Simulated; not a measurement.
Hf3Ru at 2 levels of theory: results, times and hardware

The system is a crystal of composition Hf3Ru. A relaxation of cell and atoms at the r²SCAN level (4 atoms, 6×6×6 k mesh) finished in 48 s, on 1 thread of an Arm Neoverse V2. Every run below took under a minute.

Starting cell: 4 atoms, space group Fm-3m, edges of 4.618 Å, angles of 60°, 17.41 Å³ per atom. Relaxation of cell and atoms, computed with an electronic-structure code. Settings: plane waves to 500 eV with PAW; a 6×6×6 k mesh; no spin polarisation. r²SCAN took 48 s on 1 thread of an Arm Neoverse V2. Result: relaxed volume 18.90 Å³/atom, no gap.

Starting cell: 4 atoms, space group Fm-3m, edges of 4.592 Å, angles of 60°, 17.11 Å³ per atom. Relaxation of cell and atoms, run with an electronic-structure code. Settings: plane waves to 420 eV with PAW; a 6×6×6 k mesh; no spin polarisation. PBEsol took 23 s on 1 thread of an Intel Xeon Platinum 8259CL (Cascade Lake). Result: relaxed volume 18.40 Å³/atom, no gap.

The r²SCAN run was launched with:
    dft run input.yaml --threads 1 --pin off --max-ram 2560MiB --backend cpu --events-out ev --progress --plain --runs-dir out

Each time is the wall time of a single run on a shared host, where other jobs can slow it. The program was a development build of December 2026, and later builds may differ in speed. Results belong to these settings; their convergence is not shown here.
